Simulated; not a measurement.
# Timings for LaSi: PBE, r²SCAN and more

The system is a crystal of composition LaSi. A relaxation of cell and atoms at the r²SCAN level (8 atoms, 4×8×5 k mesh) finished in 2.7 min, on 2 threads of an Intel Xeon Platinum 8488C (Sapphire Rapids). Every run below took under five minutes.

Starting cell: 8 atoms, space group Pnma, edges of 8.380, 3.990 and 6.020 Å, angles of 90°, 25.16 Å³ per atom. Relaxations of cell and atoms, computed with an electronic-structure code. Settings: a 4×8×5 k mesh; no spin polarisation. Each one ran with 2 threads of an Intel Xeon Platinum 8488C (Sapphire Rapids).

| Method | Basis | Relaxed volume (Å³/atom) | Gap (eV) | Wall time |
| --- | --- | --- | --- | --- |
| LDA | PAW (an earlier set), 420 eV | 24.24 | none | 63 s |
| PBE | PAW (an earlier set), 420 eV | 25.70 | none | 79 s |
| r²SCAN | PAW (an earlier set), 500 eV | 25.88 | none | 2.7 min |

No ratio to PBE is drawn for r²SCAN, since the runs differ in settings.

The r²SCAN run was launched with `dft run input.yaml --threads 2 --pin off --max-ram 5632MiB --backend cpu --events-out ev --progress --plain --runs-dir out`.

Each time is the wall time of a single run on a shared host, where other jobs can slow it. The program was a development build of December 2026, and later builds may differ in speed. Results belong to these settings; their convergence is not shown here.
